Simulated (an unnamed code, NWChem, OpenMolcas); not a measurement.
# How long does CCSD(T) take for CH4FOSi?

CH4FOSi has 8 atoms, and is taken here with a charge of +1 and with spin multiplicity 1. A run at the CCSD(T)/def2-SVP level (80 basis functions) finished in 17 s in the unnamed code, on 1 thread of an Arm Neoverse V1.

Neighbour distances include: Si–F 1.60 Å, Si–O 1.63 Å, Si–C 1.83 Å, Si–H 1.48 Å. Single points, run with the unnamed code. Settings: def2-SVP (80 functions). Each one ran with 1 thread of an Arm Neoverse V1.

| Method | Energy (hartree) | Correlation energy (hartree) | HOMO–LUMO gap (eV) | Wall time | Notes |
| --- | --- | --- | --- | --- | --- |
| PBE | −504.11488 | – | 0.81 | 6.0 s |  |
| SVWN5 | −501.78240 | – | 0.79 | 3.9 s |  |
| r²SCAN | −504.36473 | – | 1.21 | 12 s |  |
| HF | −502.89652 | – | 11.50 | 1.9 s |  |
| B3LYP | −504.51643 | – | 2.60 | 6.9 s |  |
| HSE06 | −504.12941 | – | 2.29 | 6.6 s |  |
| PBE0 | −504.14505 | – | 3.08 | 6.6 s |  |
| PBE-QIDH | −503.97081 | – | – | 9.3 s | 8 frozen orbitals |
| MP2 | −503.46072 | −0.56419 | – | 2.3 s | 8 frozen orbitals |
| RPA@PBE | −503.76721 | −0.94185 | – | 11 s | 8 frozen orbitals |
| CCSD(T) | −503.50966 | −0.61313 | – | 17 s | 8 frozen orbitals |

On like hardware and at like settings, PBE-QIDH took about 1.3 times as long as B3LYP. No ratio to B3LYP is drawn for MP2, RPA@PBE or CCSD(T), because of different settings or searches for a lower state. MP2 gives 92 % of the correlation energy of CCSD(T).

The geometry is the same as above. Single points, run with OpenMolcas 26.06. Settings: def2-SVP (80 functions). Hardware for each run: 1 thread of an AMD EPYC 7R43 (Zen 3).

| Method | Energy (hartree) | Correlation energy (hartree) | HOMO–LUMO gap (eV) | Notes |
| --- | --- | --- | --- | --- |
| PBE | −504.11488 | – | 0.81 |  |
| r²SCAN | −504.36473 | – | 1.21 |  |
| HF | −502.89652 | – | 11.50 |  |
| B3LYP | −504.51643 | – | 2.60 |  |
| B2PLYP | −504.18630 | – | – | 8 frozen orbitals |
| MP2 | −503.46072 | −0.56419 | – | 8 frozen orbitals |
| CCSD(T) | −503.50966 | −0.61313 | – | 8 frozen orbitals |

MP2 gives 92 % of the correlation energy of CCSD(T).

The geometry is the same as above. Single points, run with NWChem 7.3.0. Settings: def2-SVP (80 functions).

| Method | Energy (hartree) | Correlation energy (hartree) | HOMO–LUMO gap (eV) | Hardware | Notes |
| --- | --- | --- | --- | --- | --- |
| PBE | −504.11488 | – | – | 1 thread, Intel Xeon Platinum 8259CL (Cascade Lake) |  |
| HF | −502.89652 | – | 11.50 | 1 thread, AMD EPYC 9R45 (Zen 5) |  |
| PBE0 | −504.14505 | – | 3.08 | 1 thread, Intel Xeon Platinum 8259CL (Cascade Lake) |  |
| MP2 | −503.46072 | −0.56419 | – | 1 thread, AMD EPYC 9R45 (Zen 5) | 8 frozen orbitals |
| CCSD(T) | −503.50966 | −0.61313 | – | 1 thread, Intel Xeon Platinum 8259CL (Cascade Lake) | 8 frozen orbitals |

MP2 gives 92 % of the correlation energy of CCSD(T).

The CCSD(T) (unnamed code) run was launched with `dft run run.yaml --threads 1 --pin off --max-ram 3480MiB --events-out events.jsonl --progress --plain --runs-dir runs`.

Times are wall-clock times, each measured once on a host shared with other jobs, which makes it rough. The unnamed code was a development build of December 2026, and later builds may differ in speed. Unless noted, its times include a search for a lower state from other starts. The results hold for the settings shown, and need not be converged.
